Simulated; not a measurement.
# The cost of calculations on AlGeHF3

AlGeHF3 has 6 atoms, and is taken here with a charge of +1 and with spin multiplicity 3, which need not be its ground state. A run at the PBE0/def2-TZVPD level (226 basis functions) took 10 s, on 2 threads of an Intel Xeon 6975P-C (Granite Rapids). Every run below took under a minute.

Neighbour distances: Ge–F 1.73 to 2.05 Å, Al–F 1.64 to 1.78 Å, Al–H 1.54 Å. Single point, run with an electronic-structure code. Settings: def2-TZVPD (226 functions); unrestricted. PBE0 took 10 s on 2 threads of an Intel Xeon 6975P-C (Granite Rapids). Result: energy −2618.79377 hartree.

Another geometry was used too. Neighbour distances: Ge–F 1.73 to 2.18 Å, Al–F 1.62 to 1.78 Å, Al–H 1.48 Å. Single point, computed with an electronic-structure code. Settings: def2-SVP (97 functions); unrestricted; no search from other starts. r²SCAN-D4 took 1.8 s on 2 threads of an Intel Xeon 6975P-C (Granite Rapids). Result: energy −2618.57036 hartree.

The PBE0/def2-TZVPD run was launched with `dft run input.yaml --threads 2 --pin off --max-ram 4350MiB --events-out events.jsonl --progress --plain --runs-dir runs`.

Times are wall-clock times, each measured once on a host shared with other jobs, which makes it rough. The program was a development build of December 2026, and later builds may differ in speed. Unless noted, its times include a search for a lower state from other starts. The results hold for the settings shown, and need not be converged.
